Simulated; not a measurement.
What PBEsol and HSE06 cost for NaCa32S32

The system is a supercell of composition NaCa32S32 with a charge of +1 per cell. A run at the HSE06 level (65 atoms, 1×1×1 shifted k mesh) needed 21 s, on one NVIDIA GB200 GPU and 8 threads of an Arm Neoverse V2. Every run below took under a minute.

Cell: 65 atoms, edges of 11.266 Å, angles of 90°, 22.00 Å³ per atom. Single point with forces, populations and analysis of states, computed with an electronic-structure code. Settings: plane waves to 420 eV with PAW; a 1×1×1 shifted k mesh; no spin polarisation; symmetry off. HSE06 took 21 s on one NVIDIA GB200 GPU and 8 threads of an Arm Neoverse V2. Result: gap 4.10 eV, largest force 0.100 eV/Å.

Starting cell: 65 atoms, edges of 11.266 Å, angles of 90°, 22.00 Å³ per atom. Its atoms' positions may differ from those above. Relaxation of the atoms, computed with an electronic-structure code. Further output: populations. Settings: plane waves to 420 eV with PAW; a 1×1×1 shifted k mesh; no spin polarisation; symmetry off. PBEsol took 5.2 s on one NVIDIA GB200 GPU and 8 threads of an Arm Neoverse V2. Result: gap 2.89 eV.

The HSE06 run was launched with:
    dft run in.yaml --threads 8 --pin off --max-ram 118750MiB --runs-dir r --events-out ev --progress --plain --backend cuda --devices 0, --max-vram 170GiB

Times are wall-clock times, each measured once on a host shared with other jobs, which makes it rough. Other jobs may have used the GPU too. The program was a development build of December 2026, and later builds may differ in speed. Gaps lie between the cell's highest filled and lowest empty level on the k mesh. The results hold for the settings shown, and need not be converged.
